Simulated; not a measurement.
How long does PBE0 take for AlH3SCl2?

AlH3SCl2 has 7 atoms, and is taken here as neutral and with spin multiplicity 1. A geometry optimisation at the PBE0/def2-SVP level (87 basis functions) finished in 17 s, on 2 threads of an Arm Neoverse V2. Every run below took under a minute.

Neighbour distances at the start: Al–Cl 2.09 to 2.10 Å, S–H 1.35 to 1.38 Å, Al–H 1.56 Å. No bond of normal length joins AlHCl2 and H2S, which come within 1.87 Å. Geometry optimisation, run with an electronic-structure code. Settings: def2-SVP (87 functions). PBE0 took 17 s on 2 threads of an Arm Neoverse V2. Result: energy −1561.92575 hartree, dipole 4.98 D.

Neighbour distances at the start: Al–Cl 2.09 to 2.20 Å, S–H 1.35 to 1.38 Å, Al–H 1.57 Å. No bond of normal length joins AlHCl2 and H2S, which come within 2.58 Å. Geometry optimisation, run with an electronic-structure code. Settings: 6-31G* (82 functions). r²SCAN-D4 took 49 s on 2 threads of an Arm Neoverse V2. Result: energy −1562.79027 hartree, dipole 4.77 D.

The PBE0/def2-SVP run was launched with:
    dft run input.yaml --threads 2 --pin off --max-ram 3072MiB --backend cpu --events-out ev --progress --plain --runs-dir out

Each time is the wall time of a single run on a host shared with other jobs, which makes it rough. The program was a development build of December 2026, and later builds may differ in speed. Unless noted, its times include a search for a lower state from other starts. Results belong to these settings; their convergence is not shown here.
